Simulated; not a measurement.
# C2H5NOSi at 2 levels of theory: results, times and hardware

C2H5NOSi (SMILES CO[SiH2]C#N) has 10 atoms, and is taken here as neutral and with spin multiplicity 3, which need not be its ground state. A run at the r²SCAN-D4/def2-SVP level (99 basis functions) needed 8.1 s, on 2 threads of an Intel Xeon at 2.7 GHz. Every run below took under a minute.

Neighbour distances include: Si–O 1.61 Å, Si–C 1.88 Å, C–O 1.40 Å, C–N 1.15 Å. Single point, computed with an electronic-structure code. Settings: def2-SVP (99 functions); unrestricted; no search from other starts. r²SCAN-D4 took 8.1 s on 2 threads of an Intel Xeon at 2.7 GHz. Result: energy −498.08218 hartree.

Another geometry was used too. Neighbour distances include: Si–O 1.42 Å, Si–C 2.01 Å, C–O 1.62 Å, C–N 1.15 Å. The geometry need not be a minimum. Single point with forces, computed with an electronic-structure code. Settings: aug-cc-pVTZ (349 functions); unrestricted. LDA took 48 s on 4 threads of an Arm Neoverse N1. Result: energy −495.59149 hartree, dipole 3.93 D.

The r²SCAN-D4/def2-SVP run was launched with `dft run input.yaml --threads 2 --pin off --max-ram 4350MiB --events-out events.jsonl --progress --plain --runs-dir runs`.

Times are wall-clock times, each measured once on a host shared with other jobs, which makes it rough. The program was a development build of December 2026, and later builds may differ in speed. Unless noted, its times include a search for a lower state from other starts. The results hold for the settings shown, and need not be converged.
